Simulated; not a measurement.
# The cost of calculations on Al33As31

The system is a supercell of composition Al33As31 with a charge of −1 per cell. A run at the HSE06 level (64 atoms, 1×1×1 shifted k mesh) finished in 42 s, on one NVIDIA GB200 GPU and 8 threads of an Arm Neoverse V2. Every run below took under a minute.

Cell: 64 atoms, edges of 11.348 Å, angles of 90°, 22.83 Å³ per atom. Single point with forces, populations and analysis of states, run with an electronic-structure code. Settings: plane waves to 420 eV with PAW; a 1×1×1 shifted k mesh; spin-polarised; symmetry off. HSE06 took 42 s on one NVIDIA GB200 GPU and 8 threads of an Arm Neoverse V2. Result: largest force 0.103 eV/Å.

At one k point in this cell, the results of HSE06 may be off.

Starting cell: 64 atoms, edges of 11.348 Å, angles of 90°, 22.83 Å³ per atom. Its atoms' positions may differ from those above. Relaxation of the atoms, run with an electronic-structure code. Further output: populations. Settings: plane waves to 420 eV with PAW; a 1×1×1 shifted k mesh; spin-polarised; symmetry off. PBEsol took 5.3 s on one NVIDIA GB200 GPU and 8 threads of an Arm Neoverse V2. Result: gap 0.27 eV, net moment 1.00 μB.

The HSE06 run was launched with `dft run in.yaml --threads 8 --pin off --max-ram 118750MiB --runs-dir r --events-out ev --progress --plain --backend cuda --devices 0, --max-vram 170GiB`.

Each time is the wall time of a single run on a host shared with other jobs, which makes it rough. Other jobs may have used the GPU too. The program was a development build of December 2026, and later builds may differ in speed. With spin, its times can include a search for a lower state. Gaps lie between the cell's highest filled and lowest empty level on the k mesh. The results hold for the settings shown, and need not be converged.
